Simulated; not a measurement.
# C5H3FS: results and run times by method

C5H3FS (SMILES C#CC(F)C=C=S) has 10 atoms, and is taken here as neutral and with spin multiplicity 1. A run at the CCSD(T)/def2-SVP level (117 basis functions) took 20 s, on 2 threads of an Arm Neoverse V1. Every run below took under a minute.

Neighbour distances: C–S 1.56 Å, C–F 1.39 Å, C–C 1.21 to 1.51 Å, C–H 1.07 to 1.10 Å. Single points, computed with an electronic-structure code. Hardware for each run: 2 threads of an Arm Neoverse V1.

| Method | Basis | Energy (hartree) | Correlation energy (hartree) | Wall time | Notes |
| --- | --- | --- | --- | --- | --- |
| MP2 | def2-TZVPP (270 functions) | −689.23149 | −1.18266 | 13 s | 11 frozen orbitals |
| CCSD(T) | def2-SVP (117 functions) | −688.59538 | −1.02598 | 20 s | 11 frozen orbitals |

No ratio is drawn from the two times, since the runs differ in settings.

Another geometry was used too. Neighbour distances: C–S 1.55 Å, C–F 1.38 Å, C–C 1.20 to 1.52 Å, C–H 1.05 to 1.10 Å. Single point, run with an electronic-structure code. Settings: def2-SVP (117 functions); no search from other starts. r²SCAN-D4 took 2.5 s on 2 threads of an Arm Neoverse V1. Result: energy −689.70492 hartree.

The CCSD(T)/def2-SVP run was launched with `dft run input.yaml --threads 2 --pin off --max-ram 4350MiB --events-out events.jsonl --progress --plain --runs-dir runs`.

Times are wall-clock times, each measured once on a host shared with other jobs, which makes it rough. The program was a development build of December 2026, and later builds may differ in speed. Unless noted, its times include a search for a lower state from other starts. Results belong to these settings; their convergence is not shown here.
